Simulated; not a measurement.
# How long does MP2 take for B2As3?

B2As3 has 5 atoms, and is taken here with a charge of −1 and with spin multiplicity 3, which need not be its ground state. A run at the MP2/def2-TZVPD level (236 basis functions) took 26 s, on 4 threads of an Arm Neoverse N1, building on an earlier run. Every run below took under a minute.

Neighbour distances: As–As 2.51 Å, B–As 1.94 to 2.21 Å, B–B 1.75 Å. Single points, computed with an electronic-structure code. Settings: unrestricted; no search from other starts. Each run used 4 threads of an Arm Neoverse N1.

| Method | Basis | Energy (hartree) | Correlation energy (hartree) | Wall time | Notes |
| --- | --- | --- | --- | --- | --- |
| PBE-D4 | def2-TZVPD (236 functions) | −6756.32869 | – | 11 s | started from an earlier run |
| r²SCAN-D4 | def2-TZVPD (236 functions) | −6757.34277 | – | 27 s | started from an earlier run |
| HF | 6-31G (99 functions) | −6750.88498 | – | 3.7 s |  |
| B3LYP-D4 | 6-31G (99 functions) | −6756.40470 | – | 4.8 s |  |
| BHLYP-D4 | def2-TZVPD (236 functions) | −6757.30806 | – | 39 s | started from an earlier run |
| PBE0-D4 | def2-TZVPD (236 functions) | −6756.51757 | – | 32 s | started from an earlier run |
| B2PLYP | def2-TZVPD (236 functions) | −6756.22295 | – | 29 s | 29 frozen orbitals; started from an earlier run |
| MP2 | def2-TZVPD (236 functions) | −6752.96136 | −0.97317 | 26 s | 29 frozen orbitals; started from an earlier run |

At the same numerical settings on the same kind of machine, B3LYP-D4/6-31G took about 1.3 times as long as HF/6-31G. No ratio to HF/6-31G is drawn for the other higher levels, since the runs differ in settings. The highest filled level lies above zero in at least one run, where the extra charge is then held only by the finite basis. ⟨S²⟩ of the unrestricted determinant reaches 2.20, against 2.00 for a pure spin state.

The MP2/def2-TZVPD run was launched with `dft run in.yaml --threads 4 --pin off --events-out ev --progress --plain --max-ram 4787MiB`.

Each time is the wall time of a single run on a host shared with other jobs, which makes it rough. The program was a development build of December 2026, and later builds may differ in speed. The results hold for the settings shown, and need not be converged.
